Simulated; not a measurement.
CH3BBrClSi: results and run times by method

CH3BBrClSi has 8 atoms, and is taken here as neutral and with spin multiplicity 1. A run at the r²SCAN-D4/def2-SVP level (111 basis functions) took 2.1 s, on 2 threads of an Arm Neoverse V2. Every run below took under ten seconds.

Neighbour distances include: B–Br 1.82 Å, Si–Cl 2.08 Å, B–C 1.38 Å, Si–H 1.48 Å. No bond of normal length joins CH2BBr and SiHCl, which come within 3.20 Å. Single points, run with an electronic-structure code. Hardware for each run: 2 threads of an Arm Neoverse V2.

Method     Basis                     Energy (hartree)  Wall time  Notes
r²SCAN-D4  def2-SVP (111 functions)  −3387.85933       2.1 s      no search from other starts
HF         STO-3G (49 functions)     −3348.31390       0.20 s

No cost ratio is given, since the runs differ in settings.

The r²SCAN-D4/def2-SVP run was launched with:
    dft run input.yaml --threads 2 --pin off --max-ram 4350MiB --events-out events.jsonl --progress --plain --runs-dir runs

Each time is the wall time of a single run on a host shared with other jobs, which makes it rough. The program was a development build of December 2026, and later builds may differ in speed. Unless noted, its times include a search for a lower state from other starts. Results belong to these settings; their convergence is not shown here.
